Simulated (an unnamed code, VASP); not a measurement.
Timings for FeSe: r²SCAN

The system is a crystal of composition FeSe. A relaxation of cell and atoms at the r²SCAN level (2 atoms, 5×5×5 k mesh) took 32 s in the unnamed code, on 1 thread of an Intel Xeon 6975P-C (Granite Rapids).

Starting cell: 2 atoms, space group F-43m, edges of 4.161 Å, angles of 60°, 25.47 Å³ per atom. Relaxation of cell and atoms, run with the unnamed code. Settings: plane waves to 500 eV with PAW; a 5×5×5 k mesh; spin-polarised. r²SCAN took 32 s on 1 thread of an Intel Xeon 6975P-C (Granite Rapids). Result: relaxed volume 22.70 Å³/atom, no gap, net moment 3.98 μB.

Another cell: 2 atoms, space group F-43m, edges of 4.291 Å, angles of 60°, 27.93 Å³ per atom. Single point with populations and fields on a grid, computed with VASP 6.6.1. Settings: plane waves to 600 eV with PAW (Fe, Se); a 3×3×3 k mesh; spin-polarised; PBE+U (U = 4.5 eV on Fe). Result: no gap, pressure −5.9 GPa, net moment 4.01 μB.

The r²SCAN run was launched with:
    dft run input.yaml --threads 1 --pin off --max-ram 2560MiB --backend cpu --events-out ev --progress --plain --runs-dir out

Each time is the wall time of a single run on a host shared with other jobs, which makes it rough. The times of the unnamed code are those of a development build of December 2026. With spin, its times can include a search for a lower state. The 3×3×3 mesh is coarse. Results belong to these settings; their convergence is not shown here.
